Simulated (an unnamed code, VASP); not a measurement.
# GaAl: results and run times by method

The system is a crystal of composition GaAl. A relaxation of cell and atoms at the r²SCAN level (2 atoms, 6×6×6 k mesh) finished in 15 s in the unnamed code, on 1 thread of an Arm Neoverse V2.

Starting cell: 2 atoms, space group F-43m, edges of 3.868 Å, angles of 60°, 20.47 Å³ per atom. Relaxation of cell and atoms, computed with the unnamed code. Settings: plane waves to 500 eV with PAW; a 6×6×6 k mesh; no spin polarisation. r²SCAN took 15 s on 1 thread of an Arm Neoverse V2. Result: relaxed volume 25.14 Å³/atom, no gap.

Another cell: 2 atoms, space group F-43m, edges of 4.183 Å, angles of 60°, 25.88 Å³ per atom. Single point, computed with VASP 6.6.1. Settings: plane waves to 500 eV with PAW (Al, Ga_d); a 16×16×16 k mesh; no spin polarisation; PBE. Result: no gap, pressure 0.0 GPa.

The r²SCAN run was launched with `dft run input.yaml --threads 1 --pin off --max-ram 2560MiB --backend cpu --events-out ev --progress --plain --runs-dir out`.

Each time is the wall time of a single run on a host shared with other jobs, which makes it rough. The times of the unnamed code are those of a development build of December 2026. The results hold for the settings shown, and need not be converged.
